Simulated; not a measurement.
The cost of calculations on GeSiHSF

GeSiHSF (SMILES [F][GeH]=[Si]=S) has 5 atoms, and is taken here as neutral and with spin multiplicity 1. A run at the r²SCAN-D4/def2-SVP level (87 basis functions) needed 1.4 s, on 2 threads of an Arm Neoverse V2.

Neighbour distances: Ge–Si 2.67 Å, Ge–F 1.85 Å, Si–S 2.02 Å, Ge–H 1.64 Å. Single points, computed with an electronic-structure code. Hardware for each run: 2 threads of an Arm Neoverse V2.

Method     Basis                    Energy (hartree)  Wall time  Notes
r²SCAN-D4  def2-SVP (87 functions)  −2864.49682       1.4 s      no search from other starts
HF         STO-3G (42 functions)    −2829.05637       0.20 s

No ratio is drawn from the two times, since the runs differ in settings.

The r²SCAN-D4/def2-SVP run was launched with:
    dft run input.yaml --threads 2 --pin off --max-ram 4350MiB --events-out events.jsonl --progress --plain --runs-dir runs

Times are wall-clock times, each measured once on a shared host, where other jobs can slow it. The program was a development build of December 2026, and later builds may differ in speed. Unless noted, its times include a search for a lower state from other starts. Results belong to these settings; their convergence is not shown here.
